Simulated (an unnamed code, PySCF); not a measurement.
# What r²SCAN and CCSD(T) cost for C3H5FO2Si

C3H5FO2Si (SMILES C=COC(=O)[SiH2]F) has 12 atoms, and is taken here as neutral and with spin multiplicity 1. A run at the CCSD(T)/def2-SVP level (127 basis functions) took 16 s in the unnamed code, on 2 threads of an Intel Xeon.

Neighbour distances include: Si–F 1.62 Å, Si–C 1.92 Å, C–O 1.21 to 1.38 Å, C–C 1.33 Å. Single points, run with the unnamed code. Hardware for each run: 2 threads of an Intel Xeon.
- MP2 (def2-TZVPP, 298 functions; 11 frozen orbitals): 14 s; energy −656.11842 hartree, correlation energy −1.30115 hartree
- CCSD(T) (def2-SVP, 127 functions; 11 frozen orbitals): 16 s; energy −655.37320 hartree, correlation energy −1.10743 hartree

No ratio is drawn from the two times, since the runs differ in settings.

Another geometry was used too. Neighbour distances include: Si–F 1.61 Å, Si–C 1.92 Å, C–O 1.21 to 1.38 Å, C–C 1.32 Å. NMR calculation with field gradients and fields on a grid, run with PySCF 2.14.0 (with in-house routines). Settings: pcSseg-1 (151 functions); density fitting; PBE0. Result: mean C shielding 42.9 ppm, mean H shielding 25.98 ppm, HOMO–LUMO gap 6.38 eV.

Neighbour distances include: Si–F 1.61 Å, Si–C 1.92 Å, C–O 1.21 to 1.38 Å, C–C 1.32 Å. Single point, computed with the unnamed code. Settings: def2-SVP (127 functions); no search from other starts. r²SCAN-D4 took 2.1 s on 2 threads of an Intel Xeon. Result: energy −656.54961 hartree.

The CCSD(T)/def2-SVP run was launched with `dft run input.yaml --threads 2 --pin off --max-ram 4350MiB --events-out events.jsonl --progress --plain --runs-dir runs`.

Times are wall-clock times, each measured once on a host shared with other jobs, which makes it rough. The times of the unnamed code are those of a development build of December 2026. Unless noted, its times include a search for a lower state from other starts. The results hold for the settings shown, and need not be converged.
